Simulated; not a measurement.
# The cost of calculations on C9H10

C9H10 (SMILES CC1C=C2C=CC=C2C1) has 19 atoms, and is taken here as neutral and with spin multiplicity 1. A run at the PBE0-D4/def2-TZVP level (339 basis functions) took 6.6 s, on 2 threads of an Intel Xeon 6975P-C (Granite Rapids).

Neighbour distances: C–C 1.34 to 1.55 Å, C–H 1.07 to 1.10 Å. Single points, run with an electronic-structure code. Each one ran with 2 threads of an Intel Xeon 6975P-C (Granite Rapids).
- r²SCAN-D4 (def2-SVP, 176 functions; no search from other starts): 2.4 s; energy −348.46392 hartree, HOMO–LUMO gap 2.75 eV
- HF (STO-3G, 55 functions): 0.34 s; energy −342.41005 hartree

No cost ratio is given, since the runs differ in settings.

Another geometry was used too. Neighbour distances: C–C 1.35 to 1.57 Å, C–H 1.09 to 1.11 Å. Single point, computed with an electronic-structure code. Settings: def2-TZVP (339 functions). PBE0-D4 took 6.6 s on 2 threads of an Intel Xeon 6975P-C (Granite Rapids). Result: energy −348.64176 hartree.

The PBE0-D4/def2-TZVP run was launched with `dft run input.yaml --threads 2 --pin off --max-ram 5220MiB --events-out events.jsonl --progress --plain --runs-dir runs`.

Each time is the wall time of a single run on a shared host, where other jobs can slow it. The program was a development build of December 2026, and later builds may differ in speed. Unless noted, its times include a search for a lower state from other starts. Results belong to these settings; their convergence is not shown here.
